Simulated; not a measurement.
# What PBE and CCSDT(Q) cost for CHB

CHB has 3 atoms, and is taken here with a charge of +1 and with spin multiplicity 2. A run at the CCSDT(Q)/cc-pVTZ level (74 basis functions) took 3.4 min, on 1 thread of an Arm Neoverse V1.

Neighbour distances: B–C 1.38 Å, C–H 1.08 Å. Single points, run with an electronic-structure code.

| Method | Basis | Energy (hartree) | Correlation energy (hartree) | Wall time | Hardware | Notes |
| --- | --- | --- | --- | --- | --- | --- |
| PBE | cc-pVTZ (74 functions) | −62.88030 | – | 7.5 s | 1 thread, Arm Neoverse V1 | unrestricted |
| B97M-V | cc-pVTZ (74 functions) | −62.98811 | – | 27 s | 1 thread, Arm Neoverse V1 | unrestricted |
| r²SCAN | cc-pVTZ (74 functions) | −62.94430 | – | 11 s | 1 thread, Arm Neoverse V1 | unrestricted; also forces |
| HF | cc-pVTZ (74 functions) | −62.65550 | – | 2.2 s | 1 thread, Arm Neoverse V1 | unrestricted |
| B3LYP | cc-pVTZ (74 functions) | −62.98457 | – | 6.0 s | 1 thread, Arm Neoverse V1 | unrestricted |
| PBE0 | cc-pVTZ (74 functions) | −62.89439 | – | 5.5 s | 1 thread, Arm Neoverse V1 | unrestricted; also forces |
| r²SCANh | cc-pVTZ (74 functions) | −62.94342 | – | 10 s | 1 thread, Arm Neoverse V1 | unrestricted |
| B2PLYP | cc-pVTZ (74 functions) | −62.91887 | – | 8.0 s | 1 thread, Arm Neoverse V1 | 2 frozen orbitals; unrestricted |
| MP2 | def2-SVP (33 functions) | −62.68997 | −0.10641 | 0.58 s | 1 thread, Arm Neoverse V1 | 2 frozen orbitals; unrestricted |
| RPA@PBE | cc-pVTZ (74 functions) | −62.93924 | −0.30445 | 8.5 s | 1 thread, Arm Neoverse V1 | 2 frozen orbitals; unrestricted |
| MRCISD+Q(3,4) | STO-3G (11 functions) | −61.93419 | – | 0.67 s | 1 thread, Arm Neoverse V1 | frozen core; restricted open-shell |
| CCSD(T) | 6-31G (20 functions) | −62.69909 | −0.18286 | 0.42 s | 1 thread, AMD EPYC 7B13 (Zen 3) | no frozen orbitals; unrestricted; no search from other starts |
| CCSDT(Q) | cc-pVTZ (74 functions) | −62.81730 | −0.25994 | 3.4 min | 1 thread, Arm Neoverse V1 | 2 frozen orbitals; restricted open-shell |
| full CI | 6-31G (20 functions) | −62.69763 | – | 22 s | 1 thread, AMD EPYC 7B13 (Zen 3) | 2 frozen orbitals; restricted open-shell |

No ratio to PBE/cc-pVTZ is drawn for the higher levels, because of different hardware or settings or searches for a lower state. ⟨S²⟩ of the unrestricted determinant reaches 1.75, against 0.75 for a pure spin state. The T1 diagnostic reaches 0.068, so coupled cluster is less dependable here than usual.

The CCSDT(Q)/cc-pVTZ run was launched with `dft run in.yaml --threads 1 --pin off --events-out ev --progress --plain --max-ram 2393MiB`.

Each time is the wall time of a single run on a host shared with other jobs, which makes it rough. The times of the program are those of a development build of December 2026. Unless noted, its times include a search for a lower state from other starts. Results belong to these settings; their convergence is not shown here.
